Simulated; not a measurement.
# C2HFIn at 2 levels of theory: results, times and hardware

C2HFIn has 5 atoms, and is taken here with a charge of +1 and with spin multiplicity 1. A run at the r²SCAN-D4/def2-SVP level (73 basis functions) needed 3.6 s, on 1 thread of an AMD EPYC (Zen 3). Every run below took under ten seconds.

Neighbour distances: In–C 2.46 Å, C–F 1.33 Å, C–C 1.29 Å, C–H 1.11 Å. Single points, run with an electronic-structure code. Each one ran with 1 thread of an AMD EPYC (Zen 3).
- r²SCAN-D4 (def2-SVP, 73 functions; no search from other starts; core potential): 3.6 s; energy −366.22646 hartree, HOMO–LUMO gap 2.14 eV
- HF (STO-3G, 43 functions): 1.4 s; energy −5855.97081 hartree

No ratio is drawn from the two times, since the runs differ in settings.

The r²SCAN-D4/def2-SVP run was launched with `dft run input.yaml --threads 1 --pin off --max-ram 2610MiB --events-out events.jsonl --progress --plain --runs-dir runs`.

Times are wall-clock times, each measured once on a shared host, where other jobs can slow it. The program was a development build of December 2026, and later builds may differ in speed. Unless noted, its times include a search for a lower state from other starts. The results hold for the settings shown, and need not be converged.
